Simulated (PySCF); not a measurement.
# What MP2 and CCSD(T) cost for CH3B2BrF

CH3B2BrF (SMILES FB[CH]BBr) has 8 atoms, and is taken here as neutral and with spin multiplicity 2. A run at the CCSD(T)/6-31G level (69 basis functions) took 91 s in PySCF, on 1 thread of an Arm Neoverse V2. Every run below took under five minutes.

Neighbour distances include: B–Br 1.89 Å, B–F 1.32 Å, B–C 1.51 to 1.54 Å, C–H 1.09 Å. Single points, run with PySCF 2.14.0. Settings: unrestricted.
- MP2 (6-311G**, 134 functions; 13 frozen orbitals): 16 s on 1 thread of an Intel Xeon Platinum 8259CL (Cascade Lake); energy −2761.65954 hartree, correlation energy −0.76189 hartree
- CCSD(T) (6-31G, 69 functions; 13 frozen orbitals): 91 s on 1 thread of an Arm Neoverse V2; energy −2760.95109 hartree, correlation energy −0.48817 hartree

No cost ratio is given, since the runs differ in hardware and settings.

The CCSD(T)/6-31G run was launched with `OMP_NUM_THREADS=1 python calc.py`.

Each time is the wall time of a single run on a shared host, where other jobs can slow it. The results hold for the settings shown, and need not be converged.
